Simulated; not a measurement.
# C4H11PSSi at 3 levels of theory: results, times and hardware

C4H11PSSi (SMILES C=C(C)S[SiH](C)P) has 18 atoms, and is taken here as neutral and with spin multiplicity 1. A run at the CCSD(T)/def2-SVP level (165 basis functions) finished in 74 s, on 4 threads of an Arm Neoverse N1. Every run below took under five minutes.

Neighbour distances include: Si–S 2.16 Å, Si–P 2.27 Å, C–S 1.80 Å, Si–C 1.88 Å. Single points, run with an electronic-structure code. Hardware for each run: 4 threads of an Arm Neoverse N1.

| Method | Basis | Energy (hartree) | Correlation energy (hartree) | Wall time | Notes |
| --- | --- | --- | --- | --- | --- |
| MP2 | def2-TZVPP (404 functions) | −1186.32955 | −1.14071 | 26 s | 19 frozen orbitals |
| CCSD(T) | def2-SVP (165 functions) | −1185.69703 | −1.04049 | 74 s | 19 frozen orbitals |

No cost ratio is given, since the runs differ in settings.

Another geometry was used too. Neighbour distances include: Si–S 2.16 Å, Si–P 2.26 Å, C–S 1.79 Å, Si–C 1.90 Å. Single point, run with an electronic-structure code. Settings: def2-SVP (165 functions); no search from other starts. r²SCAN-D4 took 4.2 s on 4 threads of an Arm Neoverse N1. Result: energy −1187.48745 hartree.

The CCSD(T)/def2-SVP run was launched with `dft run input.yaml --threads 4 --pin off --max-ram 7830MiB --events-out events.jsonl --progress --plain --runs-dir runs`.

Each time is the wall time of a single run on a shared host, where other jobs can slow it. The times of the program are those of a development build of December 2026. Unless noted, its times include a search for a lower state from other starts. The results hold for the settings shown, and need not be converged.
